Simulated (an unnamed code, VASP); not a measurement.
# The cost of calculations on Ga8Sb5As3

The system is an interface cell of composition Ga8Sb5As3. A run at the HSE06 level (16 atoms, 4×4×1 k mesh) took 49 s in the unnamed code, on one NVIDIA H100 GPU and 4 threads of an AMD EPYC 7R13 (Zen 3).

Cell: 16 atoms, edges of 4.323, 4.323 and 23.073 Å, angles of 90°. Single points with forces, populations and analysis of states, run with the unnamed code. Settings: a 4×4×1 k mesh; no spin polarisation. Each run used one NVIDIA H100 GPU and 4 threads of an AMD EPYC 7R13 (Zen 3).

| Method | Basis | Gap (eV) | Largest force (eV/Å) | Wall time | Notes |
| --- | --- | --- | --- | --- | --- |
| r²SCAN | PAW, 500 eV | 0.20 | 0.030 | 6.8 s | also fields on a grid |
| HSE06 | PAW, 420 eV | 0.53 | 0.046 | 49 s |  |

No ratio is drawn from the two times, since the runs differ in settings.

The cell is the same as above. Single points with forces and stress, computed with VASP 6.6.1. Settings: no spin polarisation. Hardware for each run: 1 MPI rank on an AMD EPYC (Zen 5).

| Method | Basis | k mesh | Gap (eV) | Largest force (eV/Å) |
| --- | --- | --- | --- | --- |
| PBEsol | PAW (As, Ga_d, Sb), 400 eV | 6×6×1 | 0.15 | 0.013 |
| r²SCAN | PAW (As, Ga_d, Sb), 440 eV | 4×4×1 | 0.18 | 0.023 |

The HSE06 run was launched with `dft run in.yaml --threads 4 --pin off --max-ram 42750MiB --runs-dir r --events-out ev --progress --plain --backend cuda --devices 0, --max-vram 37GiB`.

Each time is the wall time of a single run on a shared host, where other jobs can slow it. Other jobs may have used the GPU too. The unnamed code was a development build of December 2026, and later builds may differ in speed. Gaps lie between the cell's highest filled and lowest empty level on the k mesh. Results belong to these settings; their convergence is not shown here.
